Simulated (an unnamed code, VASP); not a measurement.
How long does r²SCAN take for Na2GeH4?

The system is a crystal of composition Na2GeH4. A relaxation of cell and atoms at the r²SCAN+rVV10 level (7 atoms, 8×8×4 k mesh) took 45 s in the unnamed code, on 4 threads of an Arm Neoverse V2.

Starting cell: 7 atoms, space group C2/m, edges of 5.310, 5.310 and 5.689 Å, angles of 113.3°, 113.3° and 37°, 12.54 Å³ per atom. Relaxation of cell and atoms, computed with the unnamed code. Settings: plane waves to 500 eV with PAW; an 8×8×4 k mesh; no spin polarisation. r²SCAN+rVV10 took 45 s on 4 threads of an Arm Neoverse V2. Result: relaxed volume 12.26 Å³/atom, no gap.

The cell is the same as at the start above. Single point with forces and stress, run with VASP 6.6.1. Settings: plane waves to 520 eV with PAW (Ge_d, H, Na_pv); an 8×8×4 k mesh; no spin polarisation; PBEsol. Result: no gap, pressure −0.1 GPa, largest force 0.007 eV/Å.

The r²SCAN+rVV10 run was launched with:
    dft run input.yaml --threads 4 --pin off --max-ram 4608MiB --backend cpu --events-out ev --progress --plain --runs-dir out

Times are wall-clock times, each measured once on a shared host, where other jobs can slow it. The times of the unnamed code are those of a development build of December 2026. Results belong to these settings; their convergence is not shown here.
